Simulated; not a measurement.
# Timings for C3H10S2Si: HF and r²SCAN

C3H10S2Si (SMILES CC(S)CS[SiH3]) has 16 atoms, and is taken here as neutral and with spin multiplicity 1. A run at the r²SCAN-D4/def2-SVP level (146 basis functions) needed 2.5 s, on 4 threads of an Arm Neoverse V1. Every run below took under ten seconds.

Neighbour distances include: Si–S 2.14 Å, C–S 1.83 to 1.84 Å, C–C 1.52 Å, S–H 1.33 Å. Single points, computed with an electronic-structure code. Hardware for each run: 4 threads of an Arm Neoverse V1.

| Method | Basis | Energy (hartree) | Wall time | Notes |
| --- | --- | --- | --- | --- |
| r²SCAN-D4 | def2-SVP (146 functions) | −1205.64436 | 2.5 s | no search from other starts |
| HF | STO-3G (52 functions) | −1190.02007 | 0.22 s |  |

No ratio is drawn from the two times, since the runs differ in settings.

The r²SCAN-D4/def2-SVP run was launched with `dft run input.yaml --threads 4 --pin off --max-ram 7830MiB --events-out events.jsonl --progress --plain --runs-dir runs`.

Times are wall-clock times, each measured once on a shared host, where other jobs can slow it. The times of the program are those of a development build of December 2026. Unless noted, its times include a search for a lower state from other starts. The results hold for the settings shown, and need not be converged.
